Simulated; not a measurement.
# What PBE and RPA@PBE cost for W6

W6 has 6 atoms, and is taken here with a charge of +1 and with spin multiplicity 2. A run at the RPA@PBE/def2-TZVP level (240 basis functions) finished in 38 s, on 4 threads of an Arm Neoverse V2, building on an earlier run. Every run below took under five minutes.

Neighbour distances: W–W 2.41 to 3.94 Å. Single points, run with an electronic-structure code. Settings: def2-TZVP (240 functions); unrestricted; no search from other starts; core potential; started from an earlier run. Hardware for each run: 4 threads of an Arm Neoverse V2.
- PBE-D4 (also forces): 27 s; energy −402.60465 hartree
- r²SCAN-D4: 2.2 min; energy −402.47801 hartree
- HSE06-D4: 1.8 min; energy −402.18679 hartree
- PBE0-D4: 1.9 min; energy −402.18178 hartree
- MP2 (no frozen orbitals): 46 s; energy −400.13756 hartree, correlation energy −2.34568 hartree
- RPA@PBE (no frozen orbitals): 38 s; energy −400.88429 hartree, correlation energy −3.37955 hartree

No ratio to PBE-D4 is drawn for the higher levels, since the runs differ in settings. ⟨S²⟩ of the unrestricted determinant reaches 7.88, against 0.75 for a pure spin state.

The RPA@PBE run was launched with `dft run in.yaml --threads 4 --pin off --events-out ev --progress --plain --max-ram 4787MiB`.

Each time is the wall time of a single run on a host shared with other jobs, which makes it rough. The program was a development build of December 2026, and later builds may differ in speed. Results belong to these settings; their convergence is not shown here.
